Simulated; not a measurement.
# What PBE and MP2 cost for C4H12BF4N

C4H12BF4N (SMILES C[N+](C)(C)C.F[B-](F)(F)F) has 22 atoms, and is taken here as neutral and with spin multiplicity 1. A run at the MP2/def2-SVP level (200 basis functions) finished in 3.8 s, on 4 threads of an Arm Neoverse V2, building on an earlier run. Every run below took under a minute.

Neighbour distances: B–F 1.38 to 1.43 Å, C–N 1.50 to 1.51 Å, C–H 1.10 to 1.11 Å. No bond of normal length joins C4H12N and BF4, which come within 2.04 Å. Single points, run with an electronic-structure code. Settings: no search from other starts. Each run used 4 threads of an Arm Neoverse V2.

| Method | Basis | Energy (hartree) | Correlation energy (hartree) | HOMO–LUMO gap (eV) | Dipole (D) | Wall time | Notes |
| --- | --- | --- | --- | --- | --- | --- | --- |
| LDA | def2-TZVP (382 functions) | −634.33074 | – | 5.76 | – | 3.7 s | started from an earlier run |
| PBE-D4 | def2-TZVP (382 functions) | −638.39192 | – | 5.72 | – | 6.5 s | started from an earlier run |
| r²SCAN-D4 | def2-TZVP (382 functions) | −638.79228 | – | 6.77 | 13.43 | 14 s | started from an earlier run; also forces |
| HF | STO-3G (62 functions) | −626.97981 | – | 18.53 | – | 0.35 s |  |
| PBE0-D4 | def2-TZVP (382 functions) | −638.43032 | – | 8.67 | 13.51 | 19 s | started from an earlier run; also forces |
| r²SCANh-D4 | def2-TZVP (382 functions) | −638.76239 | – | 7.84 | – | 17 s | started from an earlier run |
| PBE0-DH | 6-31G (114 functions) | −637.86473 | – | – | – | 3.8 s | 10 frozen orbitals |
| MP2 | def2-SVP (200 functions) | −636.65764 | −1.59977 | – | – | 3.8 s | 10 frozen orbitals; started from an earlier run |

No ratio to PBE-D4/def2-TZVP is drawn for the higher levels, because of different settings or a start from an earlier run.

The MP2/def2-SVP run was launched with `dft run in.yaml --threads 4 --pin off --events-out ev --progress --plain --max-ram 6963MiB`.

Times are wall-clock times, each measured once on a shared host, where other jobs can slow it. The times of the program are those of a development build of December 2026. Results belong to these settings; their convergence is not shown here.
